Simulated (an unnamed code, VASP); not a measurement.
How long does r²SCAN take for Ge?

The system is a crystal of composition Ge. A run at the r²SCAN level (3 atoms, 6×6×6 k mesh) took 41 min in VASP, with 1 MPI rank on an Intel Xeon Platinum 8259CL (Cascade Lake).

Cell: 3 atoms, space group R-3m, edges of 8.356 Å, angles of 23.2°, 26.54 Å³ per atom. Single points with forces and stress, run with VASP 6.6.1. Settings: plane waves to 520 eV with PAW (Ge_d); a 6×6×6 k mesh; no spin polarisation. Each one ran with 1 MPI rank on an Intel Xeon Platinum 8259CL (Cascade Lake).

Method  Gap (eV)  Pressure (GPa)  Largest force (eV/Å)  Wall time
PBE     none      −9.5            0.256                 6.2 min
r²SCAN  none      −10.8           0.285                 41 min

No cost ratio is given, because of possibly different loads on the hosts. The time of r²SCAN includes a first step with PBE, which took 8.4 min.

Starting cell: 4 atoms, space group R-3m, edges of 9.859 Å, angles of 19.1°, 22.53 Å³ per atom. Relaxation of cell and atoms, computed with the unnamed code. Settings: plane waves to 500 eV with PAW; a 6×6×6 k mesh; no spin polarisation; r²SCAN. Result: relaxed volume 22.93 Å³/atom, no gap.

Each step of the r²SCAN (VASP) run was launched with:
    mpirun -np 1 vasp_std > vasp.out

Times are wall-clock times, each measured once on a shared host, where other jobs can slow it. The unnamed code was a development build of December 2026. The results hold for the settings shown, and need not be converged.
